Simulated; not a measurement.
# C2H3FO2 at 2 levels of theory: results, times and hardware

C2H3FO2 has 8 atoms, and is taken here with a charge of −1 and with spin multiplicity 2. A run at the B97/6-31G level (51 basis functions) finished in 9.0 s, on 2 threads of an Intel Xeon Platinum 8581C (Emerald Rapids). Every run below took under ten seconds.

Neighbour distances include: C–F 1.36 Å, C–O 1.34 to 1.35 Å, C–C 1.33 Å, O–H 0.96 Å. Single point, computed with an electronic-structure code. Settings: STO-3G (28 functions); unrestricted. revPBE0 took 0.45 s on 2 threads of an Intel Xeon Platinum 8581C (Emerald Rapids). Result: energy −323.33962 hartree.

Another geometry was used too. Neighbour distances include: C–F 1.30 Å, C–O 1.29 Å, C–C 1.28 Å, O–H 0.92 to 0.93 Å. The geometry need not be a minimum. Single point with forces, run with an electronic-structure code. Settings: 6-31G (51 functions); unrestricted; scalar-relativistic. B97 took 9.0 s on 2 threads of an Intel Xeon Platinum 8581C (Emerald Rapids). Result: energy −328.05431 hartree.

The B97/6-31G run was launched with `dft run in.yaml --threads 2 --pin off --events-out ev --progress --plain --max-ram 4352MiB`.

Times are wall-clock times, each measured once on a shared host, where other jobs can slow it. The program was a development build of December 2026, and later builds may differ in speed. Unless noted, its times include a search for a lower state from other starts. The results hold for the settings shown, and need not be converged.
